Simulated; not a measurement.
# YRh2Sn2 at 2 levels of theory: results, times and hardware

The system is a crystal of composition YRh2Sn2. A relaxation of cell and atoms at the r²SCAN level (5 atoms, 6×6×6 k mesh) finished in 75 s, on 1 thread of an Arm Neoverse V2. Every run below took under five minutes.

Starting cell: 5 atoms, space group I4/mmm, edges of 6.129 Å, angles of 139.4°, 139.4° and 58.8°, 19.34 Å³ per atom. Relaxation of cell and atoms, run with an electronic-structure code. Settings: plane waves to 500 eV with PAW; a 6×6×6 k mesh; no spin polarisation. r²SCAN took 75 s on 1 thread of an Arm Neoverse V2. Result: relaxed volume 20.98 Å³/atom, no gap.

Starting cell: 5 atoms, space group I4/mmm, edges of 6.335 Å, angles of 140.3°, 140.3° and 57.4°, 20.54 Å³ per atom. Relaxation of cell and atoms, computed with an electronic-structure code. Settings: plane waves to 420 eV with PAW; a 12×12×12 k mesh; no spin polarisation. PBEsol took 3.0 min on 1 thread of an Intel Xeon Platinum 8259CL (Cascade Lake). Result: relaxed volume 20.52 Å³/atom, no gap.

The r²SCAN run was launched with `dft run input.yaml --threads 1 --pin off --max-ram 2560MiB --backend cpu --events-out ev --progress --plain --runs-dir out`.

Each time is the wall time of a single run on a host shared with other jobs, which makes it rough. The times of the program are those of a development build of December 2026. Results belong to these settings; their convergence is not shown here.
